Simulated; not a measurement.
# How long does CCSD(T) take for CH2KLiSSe?

CH2KLiSSe has 7 atoms, and is taken here as neutral and with spin multiplicity 1. A run at the CCSD(T)/def2-SVP level (107 basis functions) needed 13 s, on 2 threads of an Arm Neoverse V1. Every run below took under a minute.

Neighbour distances include: K–Se 2.92 Å, C–Se 2.05 Å, Li–Se 2.38 Å, K–C 2.99 Å. Single points, computed with an electronic-structure code. Hardware for each run: 2 threads of an Arm Neoverse V1.
- MP2 (def2-TZVPP, 201 functions; 20 frozen orbitals): 5.7 s; energy −3443.96151 hartree, correlation energy −0.83159 hartree
- CCSD(T) (def2-SVP, 107 functions; 20 frozen orbitals): 13 s; energy −3443.17703 hartree, correlation energy −0.60989 hartree

No cost ratio is given, since the runs differ in settings.

The CCSD(T)/def2-SVP run was launched with `dft run input.yaml --threads 2 --pin off --max-ram 4350MiB --events-out events.jsonl --progress --plain --runs-dir runs`.

Times are wall-clock times, each measured once on a shared host, where other jobs can slow it. The times of the program are those of a development build of December 2026. Unless noted, its times include a search for a lower state from other starts. The results hold for the settings shown, and need not be converged.
